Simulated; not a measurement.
# What PBE and PBE0 cost for C8H21MoN3

C8H21MoN3 has 33 atoms, and is taken here with a charge of +1 and with spin multiplicity 2. A run at the PBE0-D4/def2-SVP level (290 basis functions) needed 32 s, on 4 threads of an Intel Xeon Platinum 8488C (Sapphire Rapids).

Neighbour distances include: Mo–N 1.98 Å, Mo–C 1.74 Å, C–N 1.45 Å, C–C 1.48 Å. Single points, run with an electronic-structure code. Settings: def2-SVP (290 functions); unrestricted; no search from other starts; core potential. Hardware for each run: 4 threads of an Intel Xeon Platinum 8488C (Sapphire Rapids).
- PBE-D4 (started from an earlier run): 9.5 s; energy −548.79888 hartree
- BHLYP-D4 (started from an earlier run): 2.1 min; energy −548.91886 hartree
- PBE0-D4: 32 s; energy −548.78794 hartree

No ratio to PBE-D4 is drawn for BHLYP-D4 or PBE0-D4, because of different settings or a start from an earlier run. ⟨S²⟩ of the unrestricted determinant reaches 0.91, against 0.75 for a pure spin state.

The PBE0-D4 run was launched with `dft run in.yaml --threads 4 --pin off --events-out ev --progress --plain --max-ram 6963MiB`.

Each time is the wall time of a single run on a host shared with other jobs, which makes it rough. The times of the program are those of a development build of December 2026. The results hold for the settings shown, and need not be converged.
